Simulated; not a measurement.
# GaPN: results and run times by method

GaPN has 3 atoms, and is taken here with a charge of +1 and with spin multiplicity 5, which need not be its ground state. A run at the CCSDT(Q)/cc-pVTZ level (107 basis functions) finished in 46 s, on one NVIDIA H100 GPU and 2 threads of an AMD EPYC 7R13 (Zen 3).

Neighbour distances: Ga–P 2.42 Å, Ga–N 1.83 Å, P–N 1.71 Å. Single points, run with an electronic-structure code.

| Method | Basis | Energy (hartree) | Correlation energy (hartree) | Wall time | Hardware | Notes |
| --- | --- | --- | --- | --- | --- | --- |
| BLYP | cc-pVTZ (107 functions) | −2320.61897 | – | 7.0 s | 1 × NVIDIA H100 + 2 threads, AMD EPYC 7R13 (Zen 3) | unrestricted |
| PBE | cc-pVTZ (107 functions) | −2320.04176 | – | 16 s | 1 × NVIDIA H100 + 2 threads, AMD EPYC 7R13 (Zen 3) | unrestricted |
| r²SCAN | cc-pVTZ (107 functions) | −2320.49005 | – | 13 s | 1 × NVIDIA H100 + 2 threads, AMD EPYC 7R13 (Zen 3) | unrestricted |
| HF | cc-pVTZ (107 functions) | −2318.13039 | – | 11 s | 1 thread, AMD EPYC 7R13 (Zen 3) | unrestricted |
| B3LYP | cc-pVTZ (107 functions) | −2320.61540 | – | 13 s | 1 × NVIDIA H100 + 2 threads, AMD EPYC 7R13 (Zen 3) | unrestricted |
| PBE0 | cc-pVTZ (107 functions) | −2320.11155 | – | 15 s | 1 × NVIDIA H100 + 2 threads, AMD EPYC 7R13 (Zen 3) | unrestricted |
| ωB97M-V | cc-pVTZ (107 functions) | −2320.41414 | – | 17 s | 1 × NVIDIA H100 + 2 threads, AMD EPYC 7R13 (Zen 3) | unrestricted |
| B2PLYP | cc-pVTZ (107 functions) | −2319.97892 | – | 8.5 s | 1 × NVIDIA H100 + 2 threads, AMD EPYC 7R13 (Zen 3) | 20 frozen orbitals; unrestricted |
| MP2 | cc-pVDZ (59 functions) | −2318.25064 | −0.24516 | 6.5 s | 1 thread, Arm Neoverse V2 | 20 frozen orbitals; restricted open-shell |
| RPA@PBE | cc-pVTZ (107 functions) | −2318.61514 | −0.53378 | 9.0 s | 1 × NVIDIA H100 + 2 threads, AMD EPYC 7R13 (Zen 3) | 20 frozen orbitals; unrestricted |
| CCSD(T) | cc-pVTZ (107 functions) | −2318.45957 | −0.32919 | 21 s | 1 × NVIDIA H100 + 2 threads, AMD EPYC 7R13 (Zen 3) | 20 frozen orbitals; unrestricted |
| CCSDT(Q) | cc-pVTZ (107 functions) | −2318.46233 | −0.33194 | 46 s | 1 × NVIDIA H100 + 2 threads, AMD EPYC 7R13 (Zen 3) | 20 frozen orbitals; unrestricted |

No ratio to PBE/cc-pVTZ is drawn for the higher levels, because of different hardware or settings or searches for a lower state. CCSDT(Q)/cc-pVTZ lies 2.76 millihartree below CCSD(T)/cc-pVTZ. A busy host probably lengthened several of these runs.

The CCSDT(Q)/cc-pVTZ run was launched with `dft run in.yaml --threads 2 --pin off --events-out ev --progress --plain --max-ram 24576MiB --backend cuda --devices 0, --max-vram 18GiB`.

Each time is the wall time of a single run on a host shared with other jobs, which makes it rough. Other jobs may have used the GPU too. The program was a development build of December 2026, and later builds may differ in speed. Unless noted, its times include a search for a lower state from other starts. Results belong to these settings; their convergence is not shown here.
